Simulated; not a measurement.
# Timings for C4H5B2Cl: HF and r²SCAN

C4H5B2Cl (SMILES BC1=CC=C(Cl)B1) has 12 atoms, and is taken here as neutral and with spin multiplicity 1. A run at the r²SCAN-D4/def2-SVP level (127 basis functions) needed 1.7 s, on 2 threads of an Intel Xeon 6975P-C (Granite Rapids). Every run below took under ten seconds.

Neighbour distances include: C–Cl 1.71 Å, C–C 1.34 to 1.47 Å, B–C 1.53 to 1.59 Å, C–H 1.08 Å. Single points, computed with an electronic-structure code. Hardware for each run: 2 threads of an Intel Xeon 6975P-C (Granite Rapids).

| Method | Basis | Energy (hartree) | HOMO–LUMO gap (eV) | Wall time | Notes |
| --- | --- | --- | --- | --- | --- |
| r²SCAN-D4 | def2-SVP (127 functions) | −664.79535 | 1.74 | 1.7 s | no search from other starts |
| HF | STO-3G (44 functions) | −655.77608 | – | 0.22 s |  |

No ratio is drawn from the two times, since the runs differ in settings.

The r²SCAN-D4/def2-SVP run was launched with `dft run input.yaml --threads 2 --pin off --max-ram 5220MiB --events-out events.jsonl --progress --plain --runs-dir runs`.

Times are wall-clock times, each measured once on a shared host, where other jobs can slow it. The program was a development build of December 2026, and later builds may differ in speed. Unless noted, its times include a search for a lower state from other starts. The results hold for the settings shown, and need not be converged.
